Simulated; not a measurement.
# Timings for SnSiH6O4: r²SCAN and PBE0

SnSiH6O4 (SMILES O[Si](O)(O)[O][SnH3]) has 12 atoms, and is taken here as neutral and with spin multiplicity 3, which need not be its ground state. A run at the PBE0/def2-SVPD level (196 basis functions) took 89 s, on 2 threads of an Arm Neoverse N1. Every run below took under five minutes.

Neighbour distances: Sn–O 2.00 Å, Si–O 1.63 to 1.66 Å, Sn–H 1.71 Å, O–H 0.96 Å. Single point, computed with an electronic-structure code. Settings: def2-SVPD (196 functions); unrestricted; core potential. PBE0 took 89 s on 2 threads of an Arm Neoverse N1. Result: energy −807.52461 hartree.

Another geometry was used too. Neighbour distances: Sn–O 2.01 Å, Si–O 1.63 to 1.66 Å, Sn–H 1.71 Å, O–H 0.96 Å. Single point, run with an electronic-structure code. Settings: def2-SVP (130 functions); unrestricted; no search from other starts; core potential. r²SCAN-D4 took 13 s on 2 threads of an Arm Neoverse N1. Result: energy −807.84079 hartree.

The PBE0/def2-SVPD run was launched with `dft run input.yaml --threads 2 --pin off --max-ram 6090MiB --events-out events.jsonl --progress --plain --runs-dir runs`.

Each time is the wall time of a single run on a host shared with other jobs, which makes it rough. The times of the program are those of a development build of December 2026. Unless noted, its times include a search for a lower state from other starts. The results hold for the settings shown, and need not be converged.
